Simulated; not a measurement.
# Al2H2: results and run times by method

Al2H2 has 4 atoms, and is taken here as neutral and with spin multiplicity 1. A run at the CCSD(T)/def2-QZVPP level (200 basis functions) finished in 6.0 s, on one NVIDIA H100 GPU and 2 threads of an AMD EPYC 7R13 (Zen 3). Every run below took under five minutes.

Neighbour distances: Al–Al 2.55 Å, Al–H 1.59 Å. Single points, computed with an electronic-structure code.

| Method | Basis | Energy (hartree) | Correlation energy (hartree) | Wall time | Hardware | Notes |
| --- | --- | --- | --- | --- | --- | --- |
| PBE | 6-31G (30 functions) | −485.64941 | – | 9.5 s | 1 thread, Arm Neoverse N1 | unrestricted |
| revPBE | 6-31G (30 functions) | −485.82711 | – | 9.0 s | 1 thread, Arm Neoverse N1 | unrestricted |
| r²SCAN | 6-31G (30 functions) | −485.86743 | – | 21 s | 1 thread, Arm Neoverse N1 | unrestricted |
| HF | 6-31G (30 functions) | −484.87684 | – | 0.93 s | 1 thread, Arm Neoverse N1 | unrestricted |
| HSE06 | 6-31G (30 functions) | −485.68489 | – | 12 s | 1 thread, Arm Neoverse N1 | unrestricted |
| PBE0 | 6-31G (30 functions) | −485.69711 | – | 8.0 s | 1 thread, Arm Neoverse N1 | unrestricted |
| ωB97M-V | 6-31G (30 functions) | −485.88897 | – | 16 s | 1 thread, Arm Neoverse N1 | unrestricted |
| B2PLYP | 6-31G (30 functions) | −485.66285 | – | 6.5 s | 1 thread, Arm Neoverse N1 | 10 frozen orbitals; unrestricted |
| MP2 | STO-3G (20 functions) | −479.11636 | −0.06593 | 0.18 s | 1 thread, Arm Neoverse N1 | no frozen orbitals |
| RPA@PBE | 6-31G (30 functions) | −485.01059 | −0.14896 | 17 s | 1 thread, Arm Neoverse N1 | 10 frozen orbitals; unrestricted |
| FIC-NEVPT4(SD)(4,3) | 6-31G (30 functions) | −484.95320 | – | 1.6 s | 1 thread, Arm Neoverse N1 | frozen core |
| CCSD(T) | 6-31G (30 functions) | −484.95862 | −0.08178 | 4.2 s | 1 thread, Arm Neoverse N1 | 10 frozen orbitals; unrestricted |
| CCSD(T) | def2-QZVPP (200 functions) | −485.13189 | −0.18147 | 6.0 s | 1 × NVIDIA H100 + 2 threads, AMD EPYC 7R13 (Zen 3) | 10 frozen orbitals |
| CCSDT(Q) | 6-31G (30 functions) | −484.95941 | −0.09064 | 1.5 s | 1 thread, Arm Neoverse N1 | 10 frozen orbitals |
| CCSDTQ | 6-31G (30 functions) | −484.95947 | −0.09070 | 16 s | 1 thread, Arm Neoverse N1 | 10 frozen orbitals |
| full CI | 6-31G (30 functions) | −484.95947 | – | 68 s | 1 thread, Arm Neoverse N1 | 10 frozen orbitals |

On like hardware and at like settings, full CI/6-31G took about 46 times as long as CCSDT(Q)/6-31G. ⟨S²⟩ of the unrestricted determinant reaches 0.73, against 0.00 for a pure spin state. The T1 diagnostic reaches 0.096, so coupled cluster is less dependable here than usual.

The CCSD(T)/def2-QZVPP run was launched with `dft run in.yaml --threads 2 --pin off --events-out ev --progress --plain --max-ram 24576MiB --backend cuda --devices 0, --max-vram 18GiB`.

Each time is the wall time of a single run on a shared host, where other jobs can slow it. Other jobs may have used the GPU too. The program was a development build of December 2026, and later builds may differ in speed. Unless noted, its times include a search for a lower state from other starts. Results belong to these settings; their convergence is not shown here.
